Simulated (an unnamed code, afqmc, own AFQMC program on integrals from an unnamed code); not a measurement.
# What PBE cost for AlGe

AlGe has 2 atoms, and is taken here as neutral and with spin multiplicity 4, which need not be its ground state.

Neighbour distances: Al–Ge 2.47 Å. The geometry need not be a minimum. Single points, run with the unnamed code.

| Method | Basis | Energy (hartree) | Correlation energy (hartree) | Wall time | Hardware | Notes |
| --- | --- | --- | --- | --- | --- | --- |
| LDA | aug-cc-pVDZ (63 functions) | −2315.12547 | – | 0.98 s | 1 thread, AMD EPYC 7R13 (Zen 3) | unrestricted |
| PBE | aug-cc-pVDZ (63 functions) | −2318.89353 | – | 1.8 s | 1 thread, AMD EPYC 7R13 (Zen 3) | unrestricted |
| B97M-V | aug-cc-pVDZ (63 functions) | −2318.88121 | – | 7.5 s | 1 thread, AMD EPYC 7R13 (Zen 3) | unrestricted |
| r²SCAN | aug-cc-pVDZ (63 functions) | −2319.29837 | – | 4.5 s | 1 thread, AMD EPYC 7R13 (Zen 3) | unrestricted |
| HF | aug-cc-pVDZ (63 functions) | −2317.22303 | – | 3.8 s | 1 thread, AMD EPYC 7R13 (Zen 3) | unrestricted |
| B3LYP | aug-cc-pVDZ (63 functions) | −2319.40493 | – | 2.6 s | 1 thread, AMD EPYC 7R13 (Zen 3) | unrestricted |
| HSE06 | aug-cc-pVDZ (63 functions) | −2318.96149 | – | 2.7 s | 1 thread, AMD EPYC 7R13 (Zen 3) | unrestricted |
| PBE0 | aug-cc-pVDZ (63 functions) | −2318.96605 | – | 2.5 s | 1 thread, AMD EPYC 7R13 (Zen 3) | unrestricted |
| B2PLYP | aug-cc-pVDZ (63 functions) | −2318.80478 | – | 2.8 s | 1 thread, AMD EPYC 7R13 (Zen 3) | 19 frozen orbitals; unrestricted |
| MP2 | STO-3G (27 functions) | −2290.67638 | −0.03762 | 0.39 s | 1 thread, Arm Neoverse V1 | no frozen orbitals; restricted open-shell |
| RPA@PBE | aug-cc-pVDZ (63 functions) | −2317.41073 | −0.21092 | 2.5 s | 1 thread, AMD EPYC 7R13 (Zen 3) | 19 frozen orbitals; unrestricted |
| SC-NEVPT2(5,5) | aug-cc-pVDZ (63 functions) | −2317.31949 | – | 5.5 s | 1 thread, AMD EPYC 7R13 (Zen 3) | frozen core; restricted open-shell |
| CCSD(T) | aug-cc-pVDZ (63 functions) | −2317.35196 | −0.12892 | 6.0 s | 1 thread, AMD EPYC 7R13 (Zen 3) | 19 frozen orbitals; unrestricted |
| CCSD(T) | def2-QZVPP (159 functions) | −2317.45351 | −0.15171 | 4.4 s | 1 × NVIDIA H100 + 1 thread, AMD EPYC 7R13 (Zen 3) | 19 frozen orbitals; unrestricted |
| CCSDT | cc-pVDZ (45 functions) | −2317.34802 | −0.13017 | 11 s | 1 thread, Arm Neoverse V1 | 19 frozen orbitals; restricted open-shell; no search from other starts; also forces |
| CCSDT(Q) | aug-cc-pVDZ (63 functions) | −2317.35390 | −0.13087 | 24 s | 1 thread, AMD EPYC 7R13 (Zen 3) | 19 frozen orbitals; unrestricted |
| CCSDTQ | aug-cc-pVDZ (63 functions) | −2317.35392 | −0.13088 | 14 s | 1 × NVIDIA H100 + 5 threads, AMD EPYC 7R13 (Zen 3) | 19 frozen orbitals; unrestricted |
| full CI | aug-cc-pVDZ (63 functions) | −2317.35361 | – | 3.5 min | 1 × NVIDIA H100 + 5 threads, AMD EPYC 7R13 (Zen 3) | 19 frozen orbitals; restricted open-shell |

No ratio to PBE/aug-cc-pVDZ is drawn for the higher levels, because of different hardware or settings or searches for a lower state. CCSDTQ/aug-cc-pVDZ lies 1.96 millihartree below CCSD(T)/aug-cc-pVDZ.

The geometry is the same as above. Single point, computed with afqmc (an in-house AFQMC program). Settings: cc-pVTZ (77 functions); unrestricted; 7 correlated electrons; integrals made beforehand; AFQMC/HF (phaseless, with the HF trial state; statistical error 0.78 millihartree). Result: energy −2317.44259 hartree.

The AFQMC/HF/cc-pVTZ run was launched with `afqmc ham --method phaseless --trial hf --walkers 3000 --populations 20 --least-time 40 --time-step 0.005 --steps-per-block 20 --equilibration-blocks 112 --max-blocks 4000 --target-error 0.0008 --factor-cut 1e-05 --start spin_pure --seed 6663 --taylor-order 6`.

Each time is the wall time of a single run on a host shared with other jobs, which makes it rough. Other jobs may have used the GPU too. The times of the unnamed code are those of a development build of December 2026. Unless noted, its times include a search for a lower state from other starts. Results belong to these settings; their convergence is not shown here.
